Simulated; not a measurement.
What PBE and MP2 cost for V2S4

V2S4 has 6 atoms, and is taken here as neutral and with spin multiplicity 1. A run at the MP2/def2-TZVP level (238 basis functions) needed 27 s, on 4 threads of an AMD EPYC 9R45 (Zen 5), building on an earlier run.

Neighbour distances: V–V 1.74 Å, V–S 2.42 to 2.46 Å, S–S 2.11 Å. Single points, run with an electronic-structure code. Settings: no search from other starts. Each one ran with 4 threads of an AMD EPYC 9R45 (Zen 5).

Method      Basis                      Energy (hartree)  Correlation energy (hartree)  HOMO–LUMO gap (eV)  Dipole (D)  Wall time  Notes
PBE-D4      def2-TZVP (238 functions)  −3479.90151       –                             0.61                2.36        1.9 s      started from an earlier run; also forces
B97M-V      def2-TZVP (238 functions)  −3480.07978       –                             0.93                –           4.9 s      started from an earlier run
r²SCAN-D4   def2-TZVP (238 functions)  −3480.81576       –                             0.89                –           3.6 s      started from an earlier run
HF          STO-3G (72 functions)      −3438.83955       –                             10.08               –           0.65 s
LC-ωPBE     def2-TZVP (238 functions)  −3480.04555       –                             7.80                –           4.0 s      started from an earlier run
PBE0-D4     def2-TZVP (238 functions)  −3479.96424       –                             2.96                –           4.1 s      started from an earlier run
r²SCANh-D4  def2-TZVP (238 functions)  −3480.75129       –                             1.81                –           4.9 s      started from an earlier run
MP2         def2-TZVP (238 functions)  −3477.49652       −1.72722                      –                   –           27 s       30 frozen orbitals; started from an earlier run

No ratio to PBE-D4/def2-TZVP is drawn for the higher levels, since the runs differ in settings.

The MP2/def2-TZVP run was launched with:
    dft run in.yaml --threads 4 --pin off --events-out ev --progress --plain --max-ram 4787MiB

Times are wall-clock times, each measured once on a shared host, where other jobs can slow it. The times of the program are those of a development build of December 2026. Results belong to these settings; their convergence is not shown here.
